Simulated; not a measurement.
# How long does PBE0 take for KBi2?

KBi2 has 3 atoms, and is taken here with a charge of −1 and with spin multiplicity 3, which need not be its ground state. A run at the PBE0-D4/def2-TZVPD level (148 basis functions) took 14 s, on 4 threads of an Intel Xeon at 2.7 GHz. Every run below took under a minute.

Neighbour distances: Bi–Bi 2.75 Å, K–Bi 3.48 to 3.50 Å. Single points, computed with an electronic-structure code. Settings: def2-TZVPD (148 functions); unrestricted; no search from other starts; core potential. Each run used 4 threads of an Intel Xeon at 2.7 GHz.

| Method | Energy (hartree) | Wall time | Notes |
| --- | --- | --- | --- |
| PBE-D4 | −1029.14538 | 4.5 s | started from an earlier run |
| r²SCAN-D4 | −1029.46446 | 9.1 s | started from an earlier run |
| PBE0-D4 | −1029.13448 | 14 s |  |

No ratio to PBE-D4 is drawn for r²SCAN-D4 or PBE0-D4, because of different settings or a start from an earlier run. The highest filled level lies above zero in at least one run, where the extra charge is then held only by the finite basis.

The PBE0-D4 run was launched with `dft run in.yaml --threads 4 --pin off --events-out ev --progress --plain --max-ram 3916MiB`.

Times are wall-clock times, each measured once on a host shared with other jobs, which makes it rough. The program was a development build of December 2026, and later builds may differ in speed. The results hold for the settings shown, and need not be converged.
